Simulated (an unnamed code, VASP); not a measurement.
# How long does r²SCAN take for CeOs2Si2?

The system is a crystal of composition CeOs2Si2. A run at the r²SCAN level (5 atoms, 6×6×6 k mesh) finished in 8.2 min in VASP, with 1 MPI rank on an Intel Xeon.

Cell: 5 atoms, space group I4/mmm, edges of 4.156, 4.156 and 5.781 Å, angles of 68.9°, 68.9° and 90°, 17.19 Å³ per atom. Single point with forces and stress, computed with VASP 6.6.1. Settings: plane waves to 800 eV with PAW (Ce, Os, Si); a 6×6×6 k mesh; no spin polarisation. r²SCAN took 8.2 min with 1 MPI rank on an Intel Xeon. Result: no gap, pressure −2.6 GPa, largest force 0.863 eV/Å.

The forces show that the atoms are well away from equilibrium. The time of r²SCAN includes a first step with PBE, which took 2.0 min.

Another cell: 5 atoms, space group I4/mmm, edges of 4.253, 4.253 and 5.873 Å, angles of 68.8°, 68.8° and 90°, 18.25 Å³ per atom. Single point with forces, stress and fields on a grid, computed with the unnamed code. Settings: plane waves to 420 eV with PAW; a 5×5×5 k mesh; no spin polarisation. PBE result: no gap, pressure −10.2 GPa, largest force 1.108 eV/Å.

The forces show that the atoms are well away from equilibrium.

Each step of the r²SCAN run was launched with `mpirun -np 1 vasp_std > vasp.out`.

Times are wall-clock times, each measured once on a host shared with other jobs, which makes it rough. The unnamed code was a development build of December 2026. Results belong to these settings; their convergence is not shown here.
